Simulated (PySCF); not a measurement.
# C4H4ClFO at 2 levels of theory: results, times and hardware

C4H4ClFO (SMILES OC1C(F)=C1CCl) has 11 atoms, and is taken here as neutral and with spin multiplicity 1. An NMR calculation at the PBE0/pcSseg-1 level (146 basis functions) took 14 s in PySCF, on 1 thread of an Arm Neoverse V1.

Neighbour distances include: C–Cl 1.80 Å, C–F 1.31 Å, C–O 1.39 Å, C–C 1.30 to 1.53 Å. NMR calculations, computed with PySCF 2.14.0 (with in-house routines). Settings: pcSseg-1 (146 functions); density fitting. Each one ran with 1 thread of an Arm Neoverse V1.
- KT2: 18 s; mean C shielding 98.0 ppm, mean H shielding 27.43 ppm, HOMO–LUMO gap 5.06 eV
- PBE0 (continuum solvent, cyclohexane): 14 s; mean C shielding 97.4 ppm, mean H shielding 27.47 ppm, HOMO–LUMO gap 7.48 eV

No ratio is drawn from the two times, since the runs differ in settings.

Times are wall-clock times, each measured once on a host shared with other jobs, which makes it rough. Results belong to these settings; their convergence is not shown here.
